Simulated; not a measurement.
# What PBE and r²SCAN cost for Na4BaO3

The system is a crystal of composition Na4BaO3. A run at the r²SCAN level (8 atoms, 12×12×12 k mesh) took 3.4 min, on 1 thread of an Arm Neoverse N1. Every run below took under ten minutes.

Cell: 8 atoms, space group R-3m, edges of 10.284 Å, angles of 21.7°, 16.33 Å³ per atom. Single points with forces and stress, run with an electronic-structure code. Settings: a 12×12×12 k mesh; no spin polarisation. Hardware for each run: 1 thread of an Arm Neoverse N1.

| Method | Basis | Gap (eV) | Pressure (GPa) | Largest force (eV/Å) | Wall time | Notes |
| --- | --- | --- | --- | --- | --- | --- |
| PBE | PAW, 420 eV | 2.06 | 0.0 | 0.000 | 8.6 min | also bands on a path, DOS, Bader charges, populations and fields on a grid |
| r²SCAN | PAW, 500 eV | 2.63 | −1.9 | 0.064 | 3.4 min |  |

No cost ratio is given, since the runs differ in settings.

The r²SCAN run was launched with `dft run input.yaml --threads 1 --pin off --max-ram 2560MiB --backend cpu --events-out ev --progress --plain --runs-dir out`.

Times are wall-clock times, each measured once on a shared host, where other jobs can slow it. The times of the program are those of a development build of December 2026. Gaps are read on the k mesh, which can miss the band edges. Results belong to these settings; their convergence is not shown here.
